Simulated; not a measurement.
# Timings for LiZn: PBE and r²SCAN

The system is a crystal of composition LiZn. A relaxation of cell and atoms at the r²SCAN level (6 atoms, 6×6×4 k mesh) took 64 s, on 1 thread of an Arm Neoverse V2. Every run below took under five minutes.

Starting cell: 6 atoms, space group P6/mmm, edges of 5.019, 5.019 and 4.049 Å, angles of 90°, 90° and 120°, 14.72 Å³ per atom. Relaxations of cell and atoms, run with an electronic-structure code. Settings: a 6×6×4 k mesh; no spin polarisation.
- PBE (plane waves to 420 eV with PAW): 29 s on 1 thread of an Arm Neoverse V1; relaxed volume 18.73 Å³/atom, no gap
- r²SCAN (plane waves to 500 eV with PAW): 64 s on 1 thread of an Arm Neoverse V2; relaxed volume 18.15 Å³/atom, no gap

No cost ratio is given, since the runs differ in hardware and settings.

The r²SCAN run was launched with `dft run input.yaml --threads 1 --pin off --max-ram 3072MiB --backend cpu --events-out ev --progress --plain --runs-dir out`.

Times are wall-clock times, each measured once on a shared host, where other jobs can slow it. The times of the program are those of a development build of December 2026. The results hold for the settings shown, and need not be converged.
